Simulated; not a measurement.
# Si23O49 at 2 levels of theory: results, times and hardware

The system is a supercell of composition Si23O49 with a charge of +3 per cell. A run at the HSE06 level (72 atoms, 1×1×1 shifted k mesh) took 64 s, on one NVIDIA GB300 GPU and 8 threads of an Arm Neoverse V2.

Cell: 72 atoms, edges of 9.902, 9.902 and 10.886 Å, angles of 90°, 90° and 120°, 12.84 Å³ per atom. Single point with forces, populations and analysis of states, computed with an electronic-structure code. Settings: plane waves to 420 eV with PAW; a 1×1×1 shifted k mesh; spin-polarised; symmetry off. HSE06 took 64 s on one NVIDIA GB300 GPU and 8 threads of an Arm Neoverse V2. Result: gap 0.29 eV, largest force 1.887 eV/Å, net moment 3.00 μB.

At one k point in this cell, the results of HSE06 may be off. The forces show that the atoms are well away from equilibrium.

Starting cell: 72 atoms, edges of 9.902, 9.902 and 10.886 Å, angles of 90°, 90° and 120°, 12.84 Å³ per atom. Its atoms' positions may differ from those above. Relaxation of the atoms, computed with an electronic-structure code. Further output: populations. Settings: plane waves to 420 eV with PAW; a 1×1×1 shifted k mesh; spin-polarised; symmetry off. PBEsol took 30 s on one NVIDIA GB300 GPU and 8 threads of an Arm Neoverse V2. Result: gap 0.05 eV, net moment 3.00 μB.

The HSE06 run was launched with `dft run in.yaml --threads 8 --pin off --max-ram 118750MiB --runs-dir r --events-out ev --progress --plain --backend cuda --devices 0,`.

Each time is the wall time of a single run on a host shared with other jobs, which makes it rough. Other jobs may have used the GPU too. The program was a development build of December 2026, and later builds may differ in speed. With spin, its times can include a search for a lower state. Gaps lie between the cell's highest filled and lowest empty level on the k mesh. The 1×1×1 mesh is coarse, and a denser one would cost more. Some runs may not have reached the lowest state. Results belong to these settings; their convergence is not shown here.
